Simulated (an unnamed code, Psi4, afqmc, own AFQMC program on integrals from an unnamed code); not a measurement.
# CH2NSi: results and run times by method

CH2NSi (SMILES N#C[SiH2]) has 5 atoms, and is taken here as neutral and with spin multiplicity 2.

Neighbour distances: Si–C 1.83 Å, C–N 1.15 Å, Si–H 1.48 Å. Single points, run with the unnamed code. Settings: STO-3G (21 functions); unrestricted. Hardware for each run: 1 thread of an Arm Neoverse V1.

| Method | Energy (hartree) | Correlation energy (hartree) | Wall time | Notes |
| --- | --- | --- | --- | --- |
| PBE | −378.64152 | – | 2.0 s |  |
| r²SCAN | −378.85533 | – | 5.4 s |  |
| HF | −377.85431 | – | 0.20 s |  |
| B3LYP | −378.91448 | – | 2.1 s |  |
| HSE06 | −378.68666 | – | 2.6 s |  |
| ωB97M-V | −378.93698 | – | 26 s |  |
| B2PLYP | −378.64918 | – | 2.4 s | 7 frozen orbitals |
| MP2 | −378.01532 | −0.16101 | 0.22 s | 7 frozen orbitals |
| RPA@PBE | −378.12266 | −0.28537 | 2.4 s | 7 frozen orbitals |
| CCSD(T) | −378.05155 | −0.19725 | 0.36 s | 7 frozen orbitals |
| CCSDT | −378.05180 | −0.19750 | 1.3 s | 7 frozen orbitals |
| CCSDT(Q) | −378.05354 | −0.19923 | 1.7 s | 7 frozen orbitals |
| CCSDTQ | −378.05381 | −0.19950 | 69 s | 7 frozen orbitals |
| full CI | −378.05387 | – | 2.7 min | 7 frozen orbitals |

No ratio to PBE is drawn for the higher levels, because of different settings or searches for a lower state. ⟨S²⟩ of the unrestricted determinant reaches 0.90, against 0.75 for a pure spin state. CCSDTQ lies 2.26 millihartree below CCSD(T).

Another geometry was used too. Neighbour distances: Si–C 1.84 Å, C–N 1.16 Å, Si–H 1.49 Å. Single point, run with afqmc (an in-house AFQMC program). Settings: def2-TZVP (111 functions); unrestricted; 15 correlated electrons; integrals made beforehand. AFQMC/CISD (phaseless, with the CISD trial state; statistical error 0.28 millihartree) result: energy −382.89006 hartree.

Neighbour distances: Si–C 1.83 Å, C–N 1.15 Å, Si–H 1.48 Å. Single points, computed with Psi4 1.11. Settings: unrestricted.

| Method | Basis | Energy (hartree) | Correlation energy (hartree) | Dipole (D) | Notes |
| --- | --- | --- | --- | --- | --- |
| PBE | def2-SVPD (80 functions) | −383.06248 | – | 3.41 | also forces |
| B3LYP | 6-31G* (53 functions) | −383.48647 | – | 3.28 | Cartesian functions; also forces |
| CCSD(T) | def2-SVPD (80 functions) | −382.62217 | −0.41227 | – | 7 frozen orbitals |

No ratio to PBE/def2-SVPD is drawn for B3LYP/6-31G* or CCSD(T)/def2-SVPD, since the runs differ in hardware or settings.

Neighbour distances at the start: Si–C 1.89 Å, C–N 1.22 Å, Si–H 1.51 Å. Geometry optimisation, computed with the unnamed code. Settings: def2-SVP (56 functions); unrestricted. PBE0 took 13 s on one NVIDIA H100 GPU and 1 thread of an AMD EPYC 7R13 (Zen 3). Result: energy −383.08395 hartree, dipole 3.33 D.

A busy host probably lengthened the run of PBE0.

The AFQMC/CISD/def2-TZVP run was launched with `afqmc ham --method phaseless --trial cisd --walkers 800 --populations 20 --least-time 60 --time-step 0.005 --steps-per-block 50 --equilibration-blocks 28 --max-blocks 4000 --target-error 0.00023 --factor-cut 1e-05 --start spin_pure --seed 306 --release-times 0.24,0.5,1 --release-step 0.02 --release-every 4 --taylor-order 6`.

Each time is the wall time of a single run on a host shared with other jobs, which makes it rough. Other jobs may have used the GPU too. The unnamed code was a development build of December 2026, and later builds may differ in speed. Unless noted, its times include a search for a lower state from other starts. The results hold for the settings shown, and need not be converged.
